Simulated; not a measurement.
# The cost of calculations on C2CaN

C2CaN (SMILES [C]=[C]1[N][Ca]1) has 4 atoms, and is taken here as neutral and with spin multiplicity 2. A run at the r²SCAN-D4/def2-SVP level (66 basis functions) finished in 2.6 s, on 2 threads of an Arm Neoverse V1.

Neighbour distances: Ca–N 2.16 Å, Ca–C 2.92 Å, C–N 1.23 Å, C–C 1.29 Å. Single points, computed with an electronic-structure code. Settings: unrestricted. Hardware for each run: 2 threads of an Arm Neoverse V1.
- r²SCAN-D4 (def2-SVP, 66 functions; no search from other starts): 2.6 s; energy −808.09816 hartree
- HF (STO-3G, 28 functions): 0.52 s; energy −798.34845 hartree

No cost ratio is given, since the runs differ in settings. ⟨S²⟩ of the unrestricted determinant reaches 1.94, against 0.75 for a pure spin state.

The r²SCAN-D4/def2-SVP run was launched with `dft run input.yaml --threads 2 --pin off --max-ram 4350MiB --events-out events.jsonl --progress --plain --runs-dir runs`.

Each time is the wall time of a single run on a host shared with other jobs, which makes it rough. The program was a development build of December 2026, and later builds may differ in speed. Unless noted, its times include a search for a lower state from other starts. Results belong to these settings; their convergence is not shown here.
